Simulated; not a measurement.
# How long does PBE0 take for AlGe25H34?

AlGe25H34 has 60 atoms, and is taken here with a charge of −1 and with spin multiplicity 1. A run at the PBE0-D4/def2-SVP level (988 basis functions) needed 13 s, on one NVIDIA H100 GPU and 11 threads of an AMD EPYC 7R13 (Zen 3), building on an earlier run. Every run below took under a minute.

Neighbour distances: Ge–Ge 2.43 to 2.46 Å, Al–Ge 2.50 to 2.52 Å, Ge–H 1.54 to 1.56 Å, Al–H 1.61 Å. Single points, run with an electronic-structure code. Settings: no search from other starts; density fitting. Each one ran with one NVIDIA H100 GPU and 11 threads of an AMD EPYC 7R13 (Zen 3).

| Method | Basis | Energy (hartree) | HOMO–LUMO gap (eV) | Wall time | Notes |
| --- | --- | --- | --- | --- | --- |
| PBE-D4 | def2-SVP (988 functions) | −52174.19720 | 3.51 | 6.5 s | started from an earlier run |
| r²SCAN-D4 | def2-SVP (988 functions) | −52182.06567 | 3.87 | 9.0 s | started from an earlier run; also forces |
| HF | 6-31G (756 functions) | −52137.80253 | 9.79 | 8.5 s |  |
| B3LYP-D4 | 6-31G (756 functions) | −52181.20857 | 4.74 | 9.0 s |  |
| PBE0-D4 | def2-SVP (988 functions) | −52175.63741 | 5.09 | 13 s | started from an earlier run |

No ratio to PBE-D4/def2-SVP is drawn for r²SCAN-D4/def2-SVP, B3LYP-D4/6-31G or PBE0-D4/def2-SVP, because of different settings or a start from an earlier run.

The PBE0-D4/def2-SVP run was launched with `dft run in.yaml --threads 11 --pin off --events-out ev --progress --plain --max-ram 110592MiB --backend cuda --devices 0, --max-vram 75GiB`.

Times are wall-clock times, each measured once on a shared host, where other jobs can slow it. The times of the program are those of a development build of December 2026. The results hold for the settings shown, and need not be converged.
